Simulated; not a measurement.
# Si127SbH: results and run times by method

The system is a supercell of composition Si127SbH. A run at the HSE06 level (129 atoms, 1×1×1 shifted k mesh) finished in 41 s, on one NVIDIA H100 GPU and 4 threads of an AMD EPYC 7R13 (Zen 3), building on an earlier run. Every run below took under a minute.

Cell: 129 atoms, edges of 15.471 Å, angles of 60°, 20.30 Å³ per atom. Single points with forces, run with an electronic-structure code. Settings: no spin polarisation. Hardware for each run: one NVIDIA H100 GPU and 4 threads of an AMD EPYC 7R13 (Zen 3).

| Method | Basis | k mesh | Gap (eV) | Largest force (eV/Å) | Wall time | Notes |
| --- | --- | --- | --- | --- | --- | --- |
| PBE | PAW (an earlier set), 420 eV | 2×2×2 shifted | 0.86 | 0.067 | 19 s | started from an earlier run; also populations and analysis of states |
| r²SCAN | PAW (an earlier set), 500 eV | 2×2×2 shifted | 1.07 | 0.329 | 8.0 s |  |
| HSE06 | PAW (an earlier set), 420 eV | 1×1×1 shifted | 1.48 | 0.256 | 41 s | started from an earlier run; also populations and analysis of states |

No ratio to PBE is drawn for r²SCAN or HSE06, since the runs differ in settings.

Times are wall-clock times, each measured once on a host shared with other jobs, which makes it rough. Other jobs may have used the GPU too. The program was a development build of December 2026, and later builds may differ in speed. Gaps lie between the cell's highest filled and lowest empty level on the k mesh. The results hold for the settings shown, and need not be converged.
